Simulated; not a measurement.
# C4H7FO: results and run times by method

C4H7FO (SMILES FC1CCCO1) has 13 atoms, and is taken here as neutral and with spin multiplicity 1. A run at the CCSD(T)/def2-TZVPP level (284 basis functions) took 6.5 min, on 4 threads of an Arm Neoverse V1. Every run below took under ten minutes.

Neighbour distances: C–F 1.39 Å, C–O 1.37 to 1.43 Å, C–C 1.51 to 1.53 Å, C–H 1.09 Å. Single points, run with an electronic-structure code. Each one ran with 4 threads of an Arm Neoverse V1.

| Method | Basis | Energy (hartree) | Correlation energy (hartree) | HOMO–LUMO gap (eV) | Dipole (D) | Wall time | Notes |
| --- | --- | --- | --- | --- | --- | --- | --- |
| PBE-D4 | def2-TZVPP (284 functions) | −331.46213 | – | 6.90 | 2.46 | 3.0 s | also forces |
| r²SCAN-D4 | def2-TZVPP (284 functions) | −331.66864 | – | 8.00 | 2.54 | 6.0 s | also forces |
| PBE0-D4 | def2-TZVPP (284 functions) | −331.48448 | – | 9.32 | – | 3.6 s |  |
| ωB97M-V | def2-TZVPP (284 functions) | −331.71742 | – | 13.17 | 2.60 | 14 s | also forces |
| ωB97X-V | def2-TZVPP (284 functions) | −331.74246 | – | 13.68 | – | 9.0 s |  |
| B2PLYP | def2-TZVPP (284 functions) | −331.59077 | – | – | – | 7.0 s | 6 frozen orbitals |
| MP2 | def2-QZVPP (552 functions) | −331.23748 | −1.24080 | – | – | 38 s | 6 frozen orbitals |
| CCSD(T) | def2-TZVPP (284 functions) | −331.21874 | −1.23678 | – | – | 6.5 min | 6 frozen orbitals |

On like hardware and at like settings, r²SCAN-D4/def2-TZVPP took about 2.0 times as long as PBE-D4/def2-TZVPP, and ωB97M-V/def2-TZVPP about 4.5 times. No ratio to PBE-D4/def2-TZVPP is drawn for the other higher levels, since the runs differ in settings.

The CCSD(T)/def2-TZVPP run was launched with `dft run in.yaml --threads 4 --pin off --events-out ev --progress --plain --max-ram 10444MiB`.

Each time is the wall time of a single run on a host shared with other jobs, which makes it rough. The times of the program are those of a development build of December 2026. Unless noted, its times include a search for a lower state from other starts. The results hold for the settings shown, and need not be converged.
